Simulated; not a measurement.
How long does PBE0 take for B2H4?

B2H4 has 6 atoms, and is taken here as neutral and with spin multiplicity 1. A geometry optimisation at the PBE0-D4/def2-SVP level (48 basis functions) took 12 s, on 1 thread of an Intel Xeon Platinum 8488C (Sapphire Rapids).

Neighbour distances at the start: B–B 1.68 Å, B–H 1.16 to 1.19 Å. Geometry optimisation, run with an electronic-structure code. Settings: def2-SVP (48 functions); unrestricted. PBE0-D4 took 12 s on 1 thread of an Intel Xeon Platinum 8488C (Sapphire Rapids). Result: energy −51.91119 hartree, dipole 1.07 D.

Neighbour distances at the start: B–B 1.63 Å, B–H 1.15 to 1.20 Å. Geometry optimisation, run with an electronic-structure code. Settings: def2-SVP (48 functions). PBE-D4 took 7.5 s on 2 threads of an Arm Neoverse V1. Result: energy −51.89280 hartree, dipole 1.09 D.

The PBE0-D4 run was launched with:
    dft run input.yaml --threads 1 --pin off --max-ram 2048MiB --backend cpu --events-out ev --progress --plain --runs-dir out

Each time is the wall time of a single run on a host shared with other jobs, which makes it rough. The program was a development build of December 2026, and later builds may differ in speed. Unless noted, its times include a search for a lower state from other starts. Results belong to these settings; their convergence is not shown here.
